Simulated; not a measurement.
# How long does CCSD(T) take for CH2LiSi?

CH2LiSi has 5 atoms, and is taken here as neutral and with spin multiplicity 2. A run at the CCSD(T)/def2-TZVPP level (120 basis functions) took 24 s, on 2 threads of an Arm Neoverse V1.

Neighbour distances include: Si–C 1.70 Å, Li–Si 2.38 Å, Li–C 2.08 Å, Si–H 1.52 Å. Single points, computed with an electronic-structure code. Settings: def2-TZVPP (120 functions); unrestricted. Each run used 2 threads of an Arm Neoverse V1.
- PBE-D4: 2.1 s; energy −336.00986 hartree
- r²SCAN-D4: 6.5 s; energy −336.17712 hartree
- B3LYP-D4: 2.9 s; energy −336.26612 hartree
- PBE0-D4: 3.6 s; energy −336.03986 hartree
- ωB97M-V: 11 s; energy −336.17793 hartree
- CCSD(T) (6 frozen orbitals): 24 s; energy −335.67489 hartree, correlation energy −0.34701 hartree

No ratio to PBE-D4 is drawn for the higher levels, because of different settings or searches for a lower state. ⟨S²⟩ of the unrestricted determinant reaches 0.97, against 0.75 for a pure spin state. The T1 diagnostic reaches 0.053, so coupled cluster is less dependable here than usual.

The CCSD(T) run was launched with `dft run in.yaml --threads 2 --pin off --events-out ev --progress --plain --max-ram 4352MiB`.

Times are wall-clock times, each measured once on a host shared with other jobs, which makes it rough. The program was a development build of December 2026, and later builds may differ in speed. Unless noted, its times include a search for a lower state from other starts. Results belong to these settings; their convergence is not shown here.
